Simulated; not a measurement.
# Timings for CH6ClGaSi: LDA, CCSD(T) and more

CH6ClGaSi has 10 atoms, and is taken here as neutral and with spin multiplicity 1. A run at the CCSD(T)/def2-TZVPP level (247 basis functions) finished in 37 s, on 4 threads of an Intel Xeon 6975P-C (Granite Rapids). Every run below took under a minute.

Neighbour distances include: Ga–Cl 2.76 Å, Ga–Si 2.41 Å, C–Cl 1.81 Å, Si–C 1.91 Å. Single points, run with an electronic-structure code. Each one ran with 4 threads of an Intel Xeon 6975P-C (Granite Rapids).

| Method | Basis | Energy (hartree) | Correlation energy (hartree) | HOMO–LUMO gap (eV) | Dipole (D) | Wall time | Notes |
| --- | --- | --- | --- | --- | --- | --- | --- |
| LDA | def2-TZVPP (247 functions) | −2710.20132 | – | 4.04 | – | 0.75 s |  |
| revPBE-D4 | def2-TZVPP (247 functions) | −2716.01161 | – | 4.27 | – | 1.1 s |  |
| B97M-V | def2-TZVPP (247 functions) | −2715.72695 | – | 4.66 | – | 4.2 s |  |
| r²SCAN-D4 | def2-TZVPP (247 functions) | −2716.19262 | – | 4.73 | 1.95 | 2.4 s | also forces |
| CAM-B3LYP-D4 | def2-TZVPP (247 functions) | −2716.40281 | – | 8.30 | – | 2.2 s |  |
| HSE06-D4 | def2-TZVPP (247 functions) | −2715.69578 | – | 5.32 | – | 2.1 s |  |
| PBE0-D4 | def2-TZVPP (247 functions) | −2715.71420 | – | 6.08 | – | 2.0 s |  |
| PBE-QIDH | def2-TZVPP (247 functions) | −2715.19424 | – | – | – | 3.2 s | 20 frozen orbitals |
| MP2 | def2-QZVPP (466 functions) | −2714.13883 | −1.01382 | – | – | 14 s | 20 frozen orbitals |
| RPA@PBE | def2-TZVPP (247 functions) | −2714.23128 | −1.24102 | – | – | 2.7 s | 20 frozen orbitals |
| CCSD(T) | def2-TZVPP (247 functions) | −2713.86945 | −0.80836 | – | – | 37 s | 20 frozen orbitals |

At the same numerical settings on the same kind of machine, PBE-QIDH/def2-TZVPP took about 2.8 times as long as revPBE-D4/def2-TZVPP, RPA@PBE/def2-TZVPP about 2.3 times and CCSD(T)/def2-TZVPP about 32 times. No ratio to revPBE-D4/def2-TZVPP is drawn for r²SCAN-D4/def2-TZVPP or MP2/def2-QZVPP, since the runs differ in settings.

The CCSD(T)/def2-TZVPP run was launched with `dft run in.yaml --threads 4 --pin off --events-out ev --progress --plain --max-ram 10444MiB`.

Each time is the wall time of a single run on a host shared with other jobs, which makes it rough. The program was a development build of December 2026, and later builds may differ in speed. Unless noted, its times include a search for a lower state from other starts. Results belong to these settings; their convergence is not shown here.
